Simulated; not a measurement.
# The cost of calculations on C3H9N

C3H9N has 13 atoms, and is taken here as neutral and with spin multiplicity 1. A run at the CCSD(T)/def2-TZVPP level (250 basis functions) took 2.1 min, on 4 threads of an Arm Neoverse V1. Every run below took under five minutes.

Neighbour distances: C–C 1.33 to 1.49 Å, N–H 1.01 Å, C–H 1.08 to 1.09 Å. No bond of normal length joins C3H6 and NH3, which come within 2.63 Å. The geometry need not be a minimum. Single points, computed with an electronic-structure code. Each one ran with 4 threads of an Arm Neoverse V1.

| Method | Basis | Energy (hartree) | Correlation energy (hartree) | HOMO–LUMO gap (eV) | Wall time | Notes |
| --- | --- | --- | --- | --- | --- | --- |
| BLYP-D4 | def2-TZVPP (250 functions) | −174.46079 | – | – | 1.8 s |  |
| PBE-D4 | def2-TZVPP (250 functions) | −174.29840 | – | – | 1.7 s |  |
| B97M-V | def2-TZVPP (250 functions) | −174.52766 | – | – | 7.5 s |  |
| r²SCAN-D4 | def2-TZVPP (250 functions) | −174.42449 | – | – | 3.4 s |  |
| HF | STO-3G (29 functions) | −171.11330 | – | – | 0.10 s |  |
| B3LYP-D4 | def2-TZVPP (250 functions) | −174.55995 | – | – | 1.9 s |  |
| PBE0-D4 | def2-TZVPP (250 functions) | −174.32216 | – | 7.68 | 2.2 s |  |
| ωB97M-V | def2-TZVPP (250 functions) | −174.43313 | – | – | 6.5 s |  |
| B2PLYP | def2-TZVPP (250 functions) | −174.37388 | – | – | 4.2 s | 4 frozen orbitals |
| MP2 | def2-QZVPP (498 functions) | −174.14475 | −0.79505 | – | 22 s | 4 frozen orbitals |
| RPA@PBE | def2-TZVPP (250 functions) | −174.55790 | −1.25257 | – | 4.5 s | 4 frozen orbitals |
| CCSD(T) | def2-TZVPP (250 functions) | −174.16371 | −0.82272 | – | 2.1 min | 4 frozen orbitals |

At the same numerical settings on the same kind of machine, B2PLYP/def2-TZVPP took about 2.5 times as long as PBE-D4/def2-TZVPP, RPA@PBE/def2-TZVPP about 2.7 times and CCSD(T)/def2-TZVPP about 77 times. No ratio to PBE-D4/def2-TZVPP is drawn for MP2/def2-QZVPP, since the runs differ in settings.

The CCSD(T)/def2-TZVPP run was launched with `dft run in.yaml --threads 4 --pin off --events-out ev --progress --plain --max-ram 9574MiB`.

Times are wall-clock times, each measured once on a host shared with other jobs, which makes it rough. The times of the program are those of a development build of December 2026. Unless noted, its times include a search for a lower state from other starts. The results hold for the settings shown, and need not be converged.
